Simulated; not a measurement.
# CHClSi: results and run times by method

CHClSi has 4 atoms, and is taken here with a charge of −1 and with spin multiplicity 2. A run at the r²SCAN-D4/def2-SVPD level (79 basis functions) took 11 s, on 1 thread of an AMD EPYC (Zen 3). Every run below took under a minute.

Neighbour distances: Si–C 1.73 Å, C–H 1.10 Å. No bond of normal length joins CHSi and Cl, which come within 2.82 Å. Single points, run with an electronic-structure code. Settings: unrestricted. Each one ran with 1 thread of an AMD EPYC (Zen 3).

| Method | Basis | Energy (hartree) | Wall time | Notes |
| --- | --- | --- | --- | --- |
| r²SCAN-D4 | def2-SVPD (79 functions) | −788.00754 | 11 s | no search from other starts |
| HF | STO-3G (24 functions) | −777.92217 | 3.6 s |  |

No ratio is drawn from the two times, since the runs differ in settings. ⟨S²⟩ of the unrestricted determinant reaches 1.41, against 0.75 for a pure spin state.

The r²SCAN-D4/def2-SVPD run was launched with `dft run input.yaml --threads 1 --pin off --max-ram 2610MiB --events-out events.jsonl --progress --plain --runs-dir runs`.

Times are wall-clock times, each measured once on a host shared with other jobs, which makes it rough. The times of the program are those of a development build of December 2026. Unless noted, its times include a search for a lower state from other starts. Results belong to these settings; their convergence is not shown here.
